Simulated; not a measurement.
# Ga2SeS: results and run times by method

The system is a crystal of composition Ga2SeS. A run at the HSE06 level (8 atoms, 6×6×2 k mesh) took 3.0 min, on 4 threads of an Arm Neoverse V2.

Cell: 8 atoms, space group P-3m1, edges of 3.668, 3.668 and 15.825 Å, angles of 90°, 90° and 120°, 23.05 Å³ per atom. Single points with forces, stress and bands on a path, computed with an electronic-structure code. Settings: no spin polarisation. Hardware for each run: 4 threads of an Arm Neoverse V2.

| Method | Basis | k mesh | Gap (eV) | Pressure (GPa) | Largest force (eV/Å) | Wall time | Notes |
| --- | --- | --- | --- | --- | --- | --- | --- |
| PBE | PAW, 420 eV | 12×12×2 | 1.33 | 3.1 | 0.273 | 9.6 s | also fields on a grid |
| r²SCAN | PAW, 500 eV | 12×12×2 | 1.75 | 0.8 | 0.036 | 12 s |  |
| HSE06 | PAW, 420 eV | 6×6×2 | 2.14 | 1.3 | 0.127 | 3.0 min |  |
| PBE0 | PAW, 420 eV | 6×6×2 | 2.81 | 1.1 | 0.135 | 3.1 min |  |

No ratio to PBE is drawn for r²SCAN, HSE06 or PBE0, since the runs differ in settings.

Starting cell: 4 atoms, space group R-3m, edges of 6.439 Å, angles of 34.1°, 18.68 Å³ per atom. Relaxation of cell and atoms, computed with an electronic-structure code. Further output: fields on a grid. Settings: plane waves to 500 eV with PAW; an 8×8×8 k mesh; no spin polarisation. r²SCAN+rVV10 took 72 s on 2 threads of an Arm Neoverse V1. Result: relaxed volume 18.93 Å³/atom, no gap.

The HSE06 run was launched with `dft run input.yaml --threads 4 --pin off --max-ram 5529MiB --backend cpu --events-out ev --progress --plain --runs-dir out`.

Each time is the wall time of a single run on a host shared with other jobs, which makes it rough. The times of the program are those of a development build of December 2026. Gaps are read on the k mesh, which can miss the band edges. The results hold for the settings shown, and need not be converged.
